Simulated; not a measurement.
# Timings for Si2PH5O: r²SCAN, CCSD(T) and more

Si2PH5O (SMILES [SiH3]O[SiH]=P) has 9 atoms, and is taken here as neutral and with spin multiplicity 1. A run at the CCSD(T)/def2-SVP level (93 basis functions) finished in 11 s, on 1 thread of an Intel Xeon at 2.5 GHz (Skylake/Cascade Lake). Every run below took under a minute.

Neighbour distances: Si–P 2.07 Å, Si–O 1.64 to 1.68 Å, P–H 1.44 Å, Si–H 1.48 to 1.49 Å. Single points, computed with an electronic-structure code. Each run used 1 thread of an Intel Xeon at 2.5 GHz (Skylake/Cascade Lake).

| Method | Basis | Energy (hartree) | Correlation energy (hartree) | HOMO–LUMO gap (eV) | Dipole (D) | Wall time | Notes |
| --- | --- | --- | --- | --- | --- | --- | --- |
| PBE0 | def2-TZVPD (214 functions) | −998.22373 | – | 5.04 | 2.07 | 30 s | also forces |
| MP2 | def2-TZVPP (227 functions) | −997.12611 | −0.62320 | – | – | 19 s | 16 frozen orbitals |
| CCSD(T) | def2-SVP (93 functions) | −996.63112 | −0.55880 | – | – | 11 s | 16 frozen orbitals |

No ratio to PBE0/def2-TZVPD is drawn for MP2/def2-TZVPP or CCSD(T)/def2-SVP, since the runs differ in settings.

Another geometry was used too. Neighbour distances: Si–P 2.09 Å, Si–O 1.62 Å, P–H 1.40 Å, Si–H 1.45 to 1.46 Å. Single point, run with an electronic-structure code. Settings: def2-SVP (93 functions); no search from other starts. r²SCAN-D4 took 4.5 s on 1 thread of an Intel Xeon at 2.5 GHz (Skylake/Cascade Lake). Result: energy −998.13619 hartree.

The CCSD(T)/def2-SVP run was launched with `dft run input.yaml --threads 1 --pin off --max-ram 2610MiB --events-out events.jsonl --progress --plain --runs-dir runs`.

Each time is the wall time of a single run on a shared host, where other jobs can slow it. The program was a development build of December 2026, and later builds may differ in speed. Unless noted, its times include a search for a lower state from other starts. Results belong to these settings; their convergence is not shown here.
